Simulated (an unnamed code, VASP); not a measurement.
# Timings for KCl: r²SCAN

The system is a periodic cell of composition KCl. A relaxation of cell and atoms at the r²SCAN+rVV10 level (8 atoms, 4×4×4 k mesh) took 31 s in the unnamed code, on 2 threads of an AMD EPYC 7R13 (Zen 3).

Starting cell: 8 atoms, edges of 6.244 Å, angles of 90°, 30.43 Å³ per atom. Relaxation of cell and atoms, run with the unnamed code. Settings: plane waves to 500 eV with PAW; a 4×4×4 k mesh; no spin polarisation. r²SCAN+rVV10 took 31 s on 2 threads of an AMD EPYC 7R13 (Zen 3). Result: relaxed volume 30.34 Å³/atom, gap 5.81 eV.

The cell is the same as at the start above. Single point with forces and stress, run with VASP 6.6.1. Settings: plane waves to 520 eV with PAW (Cl, K_sv); a 4×4×4 k mesh; no spin polarisation; PBEsol. Result: gap 5.10 eV, pressure 0.0 GPa.

The r²SCAN+rVV10 run was launched with `dft run input.yaml --threads 2 --pin off --max-ram 29491MiB --backend cpu --events-out ev --progress --plain --runs-dir out`.

Each time is the wall time of a single run on a host shared with other jobs, which makes it rough. The times of the unnamed code are those of a development build of December 2026. Gaps are read on the k mesh, which can miss the band edges. Results belong to these settings; their convergence is not shown here.
